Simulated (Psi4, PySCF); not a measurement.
# C2H3ClF2: results and run times by method

C2H3ClF2 has 8 atoms, and is taken here as neutral and with spin multiplicity 1. A run at the ωB97X-D3(BJ)/ma-def2-TZVP level (199 basis functions) needed 9.0 s in PySCF, on 1 thread of an Arm Neoverse V1.

Neighbour distances: C–F 1.30 Å, C–C 1.44 Å, C–H 1.09 to 1.11 Å. No bond of normal length joins C2H3F2 and Cl, which come within 2.88 Å. Single point, run with Psi4 1.11. Settings: 6-31G (55 functions); density fitting; M06-2X on 1 thread of an Intel Xeon Platinum 8259CL (Cascade Lake). Result: energy −737.58161 hartree, HOMO–LUMO gap 4.62 eV, dipole 8.74 D.

Another geometry was used too. Neighbour distances: C–F 1.25 Å, C–C 1.44 Å, C–H 1.10 to 1.11 Å. No bond of normal length joins C2H3F2 and Cl, which come within 2.87 Å. Single point, run with PySCF 2.14.0 (with in-house routines). Settings: ma-def2-TZVP (199 functions); density fitting. ωB97X-D3(BJ) took 9.0 s on 1 thread of an Arm Neoverse V1. Result: energy −738.00880 hartree, HOMO–LUMO gap 7.29 eV, dipole 9.57 D.

The M06-2X/6-31G run was launched with `python c2h3clf2.py`.

Times are wall-clock times, each measured once on a shared host, where other jobs can slow it. The results hold for the settings shown, and need not be converged.
